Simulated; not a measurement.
Timings for C3H4N2OS: HF and r²SCAN

C3H4N2OS (SMILES COc1csnn1) has 11 atoms, and is taken here as neutral and with spin multiplicity 1. A run at the r²SCAN-D4/def2-SVP level (122 basis functions) finished in 2.0 s, on 2 threads of an Intel Xeon at 2.7 GHz. Every run below took under ten seconds.

Neighbour distances include: N–S 1.65 Å, C–S 1.70 Å, C–O 1.34 to 1.42 Å, N–N 1.26 Å. Single points, run with an electronic-structure code. Hardware for each run: 2 threads of an Intel Xeon at 2.7 GHz.

Method     Basis                     Energy (hartree)  Wall time  Notes
r²SCAN-D4  def2-SVP (122 functions)  −699.04688        2.0 s      no search from other starts
HF         STO-3G (43 functions)     −688.98479        0.30 s

No ratio is drawn from the two times, since the runs differ in settings.

The r²SCAN-D4/def2-SVP run was launched with:
    dft run input.yaml --threads 2 --pin off --max-ram 4350MiB --events-out events.jsonl --progress --plain --runs-dir runs

Each time is the wall time of a single run on a shared host, where other jobs can slow it. The program was a development build of December 2026, and later builds may differ in speed. Unless noted, its times include a search for a lower state from other starts. Results belong to these settings; their convergence is not shown here.
